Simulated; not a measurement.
# Timings for SiSbH4F: r²SCAN and LC-ωPBE

SiSbH4F (SMILES F[SiH2][SbH2]) has 7 atoms, and is taken here as neutral and with spin multiplicity 3, which need not be its ground state. A run at the LC-ωPBE/def2-SVP level (78 basis functions) finished in 6.5 s, on 2 threads of an Arm Neoverse V1.

Neighbour distances: Si–Sb 2.57 Å, Si–F 1.61 Å, Sb–H 1.71 Å, Si–H 1.48 to 1.49 Å. Single point with forces, run with an electronic-structure code. Settings: def2-SVP (78 functions); unrestricted; core potential. LC-ωPBE took 6.5 s on 2 threads of an Arm Neoverse V1. Result: energy −631.55944 hartree, dipole 1.14 D.

Another geometry was used too. Neighbour distances: Si–Sb 2.53 Å, Si–F 1.62 Å, Sb–H 1.70 Å, Si–H 1.46 Å. Single point, run with an electronic-structure code. Settings: def2-SVP (78 functions); unrestricted; no search from other starts; core potential. r²SCAN-D4 took 0.98 s on 2 threads of an AMD EPYC 9R45 (Zen 5). Result: energy −631.70101 hartree.

The LC-ωPBE run was launched with `dft run in.yaml --threads 2 --pin off --events-out ev --progress --plain --max-ram 4352MiB`.

Times are wall-clock times, each measured once on a shared host, where other jobs can slow it. The program was a development build of December 2026, and later builds may differ in speed. Unless noted, its times include a search for a lower state from other starts. Results belong to these settings; their convergence is not shown here.
